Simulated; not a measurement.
# Timings for C2H5BF2O: PBE, CCSD(T) and more

C2H5BF2O (SMILES BC(F)C(O)F) has 11 atoms, and is taken here as neutral and with spin multiplicity 1. A run at the CCSD(T)/def2-TZVPP level (256 basis functions) took 6.8 min, on 4 threads of an Arm Neoverse N1. Every run below took under ten minutes.

Neighbour distances include: C–F 1.39 Å, C–O 1.37 Å, C–C 1.52 Å, B–C 1.56 Å. Single points, run with an electronic-structure code. Each one ran with 4 threads of an Arm Neoverse N1.

| Method | Basis | Energy (hartree) | Correlation energy (hartree) | HOMO–LUMO gap (eV) | Dipole (D) | Wall time | Notes |
| --- | --- | --- | --- | --- | --- | --- | --- |
| PBE-D4 | def2-TZVPP (256 functions) | −378.69548 | – | 4.64 | 2.31 | 4.1 s | also forces |
| r²SCAN-D4 | def2-TZVPP (256 functions) | −378.92391 | – | 5.39 | 2.34 | 8.0 s | also forces |
| PBE0-D4 | def2-TZVPP (256 functions) | −378.71093 | – | 7.30 | – | 4.6 s |  |
| ωB97M-V | def2-TZVPP (256 functions) | −378.98759 | – | 11.66 | 2.35 | 18 s | also forces |
| ωB97X-V | def2-TZVPP (256 functions) | −378.99075 | – | 12.04 | – | 13 s |  |
| B2PLYP | def2-TZVPP (256 functions) | −378.85498 | – | – | – | 9.0 s | 6 frozen orbitals |
| MP2 | def2-QZVPP (492 functions) | −378.48094 | −1.26015 | – | – | 39 s | 6 frozen orbitals |
| CCSD(T) | def2-TZVPP (256 functions) | −378.44089 | −1.23670 | – | – | 6.8 min | 6 frozen orbitals |

With matching settings and hardware, r²SCAN-D4/def2-TZVPP took about 2.0 times as long as PBE-D4/def2-TZVPP, and ωB97M-V/def2-TZVPP about 4.4 times. No ratio to PBE-D4/def2-TZVPP is drawn for the other higher levels, since the runs differ in settings.

The CCSD(T)/def2-TZVPP run was launched with `dft run in.yaml --threads 4 --pin off --events-out ev --progress --plain --max-ram 10444MiB`.

Each time is the wall time of a single run on a shared host, where other jobs can slow it. The times of the program are those of a development build of December 2026. Unless noted, its times include a search for a lower state from other starts. Results belong to these settings; their convergence is not shown here.
